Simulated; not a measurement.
# In15GaO23 at 4 levels of theory: results, times and hardware

The system is a supercell of composition In15GaO23 with a charge of +2 per cell. A run at the HSE06 level (39 atoms, 1×1×1 shifted k mesh) took 13 s, on one NVIDIA H100 GPU and 2 threads of an AMD EPYC 7R13 (Zen 3). Every run below took under a minute.

Cell: 39 atoms, edges of 8.910 Å, angles of 109.5°, 13.96 Å³ per atom. Single points with forces, computed with an electronic-structure code. Settings: no spin polarisation. Each run used one NVIDIA H100 GPU and 2 threads of an AMD EPYC 7R13 (Zen 3).

| Method | Basis | k mesh | Gap (eV) | Largest force (eV/Å) | Wall time |
| --- | --- | --- | --- | --- | --- |
| LDA | PAW (an earlier set), 420 eV | 1×1×1 shifted | 2.80 | 0.330 | 3.0 s |
| PBE | PAW (an earlier set), 420 eV | 2×2×2 shifted | 1.88 | 0.046 | 2.8 s |
| r²SCAN | PAW (an earlier set), 500 eV | 1×1×1 shifted | 3.24 | 0.211 | 3.1 s |
| HSE06 | PAW (an earlier set), 420 eV | 1×1×1 shifted | 4.23 | 0.376 | 13 s |

No ratio to PBE is drawn for r²SCAN or HSE06, since the runs differ in settings. The gap is 1.43 eV wider with HSE06 than with LDA.

Each time is the wall time of a single run on a shared host, where other jobs can slow it. Other jobs may have used the GPU too. The times of the program are those of a development build of December 2026. Gaps lie between the cell's highest filled and lowest empty level on the k mesh. The 1×1×1 mesh is coarse, and a denser one would cost more. The results hold for the settings shown, and need not be converged.
